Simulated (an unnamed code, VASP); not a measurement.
# How long does HSE06 take for MgHgO2?

The system is a crystal of composition MgHgO2. A run at the HSE06 level (4 atoms, 6×6×4 k mesh) took 32 min in VASP, with 4 MPI ranks on an Intel Xeon Platinum 8375C (Ice Lake).

Cell: 4 atoms, space group P-4m2, edges of 3.388, 3.388 and 5.039 Å, angles of 90°, 14.46 Å³ per atom. Single points with forces and stress, computed with VASP 6.6.1. Settings: plane waves to 520 eV with PAW (Hg, Mg, O); a 6×6×4 k mesh; no spin polarisation.
- PBE: 23 s with 1 MPI rank on an AMD EPYC 9R14 (Zen 4); gap 0.02 eV, pressure 4.3 GPa, largest force 0.171 eV/Å
- r²SCAN: 2.2 min with 1 MPI rank on an Intel Xeon Platinum 8259CL (Cascade Lake); gap 0.30 eV, pressure 0.6 GPa, largest force 0.146 eV/Å
- HSE06 (also fields on a grid): 32 min with 4 MPI ranks on an Intel Xeon Platinum 8375C (Ice Lake); gap 1.21 eV, pressure 0.1 GPa, largest force 0.135 eV/Å

No ratio to PBE is drawn for r²SCAN or HSE06, since the runs differ in hardware and settings. The gap is 1.19 eV wider with HSE06 than with PBE. The times of r²SCAN and HSE06 include a first step with PBE, which took 34 s and 12 s.

Starting cell: 4 atoms, space group P-4m2, edges of 3.447, 3.447 and 5.053 Å, angles of 90°, 15.01 Å³ per atom. Relaxation of cell and atoms, computed with the unnamed code. Further output: fields on a grid. Settings: plane waves to 500 eV with PAW; a 6×6×4 k mesh; no spin polarisation; r²SCAN. Result: relaxed volume 14.46 Å³/atom, gap 0.31 eV.

Each step of the HSE06 run was launched with `mpirun -np 4 vasp_std > vasp.out`.

Each time is the wall time of a single run on a shared host, where other jobs can slow it. Gaps are read on the k mesh, which can miss the band edges. Results belong to these settings; their convergence is not shown here.
